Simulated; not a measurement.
# Timings for C4H5ClOS: r²SCAN, CCSD(T) and more

C4H5ClOS (SMILES C=C(Cl)C(O)=CS) has 12 atoms, and is taken here as neutral and with spin multiplicity 1. A run at the CCSD(T)/def2-SVP level (131 basis functions) took 51 s, on 2 threads of an Intel Xeon at 2.5 GHz (Skylake/Cascade Lake). Every run below took under a minute.

Neighbour distances include: C–Cl 1.75 Å, C–S 1.78 Å, C–O 1.35 Å, C–C 1.35 to 1.48 Å. Single points, run with an electronic-structure code. Hardware for each run: 2 threads of an Intel Xeon at 2.5 GHz (Skylake/Cascade Lake).

| Method | Basis | Energy (hartree) | Correlation energy (hartree) | Wall time | Notes |
| --- | --- | --- | --- | --- | --- |
| MP2 | def2-TZVPP (309 functions) | −1087.58611 | −1.24707 | 42 s | 15 frozen orbitals |
| CCSD(T) | def2-SVP (131 functions) | −1086.85591 | −1.07725 | 51 s | 15 frozen orbitals |

No ratio is drawn from the two times, since the runs differ in settings.

Another geometry was used too. Neighbour distances include: C–Cl 1.73 Å, C–S 1.76 Å, C–O 1.36 Å, C–C 1.33 to 1.46 Å. Single point, computed with an electronic-structure code. Settings: def2-SVP (131 functions); no search from other starts. r²SCAN-D4 took 6.0 s on 2 threads of an Intel Xeon at 2.5 GHz (Skylake/Cascade Lake). Result: energy −1088.38496 hartree, HOMO–LUMO gap 3.59 eV.

The CCSD(T)/def2-SVP run was launched with `dft run input.yaml --threads 2 --pin off --max-ram 5220MiB --events-out events.jsonl --progress --plain --runs-dir runs`.

Times are wall-clock times, each measured once on a shared host, where other jobs can slow it. The program was a development build of December 2026, and later builds may differ in speed. Unless noted, its times include a search for a lower state from other starts. Results belong to these settings; their convergence is not shown here.
